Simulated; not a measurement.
# AlNH4Se: results and run times by method

AlNH4Se has 7 atoms, and is taken here with a charge of +1 and with spin multiplicity 2. A run at the r²SCAN/6-31G level (57 basis functions) finished in 6.5 s, on 2 threads of an Arm Neoverse V2. Every run below took under a minute.

Neighbour distances include: Al–Se 2.32 Å, Al–N 1.76 Å, Se–H 1.47 Å, Al–H 1.58 Å. Single points with forces, run with an electronic-structure code. Settings: restricted open-shell. Each run used 2 threads of an Arm Neoverse V2.

| Method | Basis | Energy (hartree) | Wall time |
| --- | --- | --- | --- |
| wPBEh | aug-cc-pVDZ (122 functions) | −2700.40244 | 10 s |
| r²SCAN | 6-31G (57 functions) | −2700.37749 | 6.5 s |

No ratio is drawn from the two times, since the runs differ in settings.

The r²SCAN/6-31G run was launched with `dft run in.yaml --threads 2 --pin off --events-out ev --progress --plain --max-ram 4352MiB`.

Times are wall-clock times, each measured once on a shared host, where other jobs can slow it. The program was a development build of December 2026, and later builds may differ in speed. Unless noted, its times include a search for a lower state from other starts. Results belong to these settings; their convergence is not shown here.
